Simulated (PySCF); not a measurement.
C3H7S at 2 levels of theory: results, times and hardware

C3H7S (SMILES [CH2]SCC) has 11 atoms, and is taken here as neutral and with spin multiplicity 2. A run at the PBE0-D3(BJ)/def2-TZVP level (172 basis functions) took 12 s in PySCF, on 1 thread of an Arm Neoverse V1. Every run below took under a minute.

Neighbour distances: C–S 1.71 to 1.82 Å, C–C 1.52 Å, C–H 1.09 to 1.10 Å. Single points, computed with PySCF 2.14.0 (with in-house routines). Settings: def2-TZVP (172 functions); unrestricted; density fitting. Each run used 1 thread of an Arm Neoverse V1.

Method       Energy (hartree)  Dipole (D)  Wall time
OPBE         −516.65372        1.49        17 s
PBE0-D3(BJ)  −516.44472        1.49        12 s

With matching settings and hardware, PBE0-D3(BJ) took about 0.69 times as long as OPBE. A ratio under one can come from fewer iterations or a quieter host.

Times are wall-clock times, each measured once on a host shared with other jobs, which makes it rough. Results belong to these settings; their convergence is not shown here.
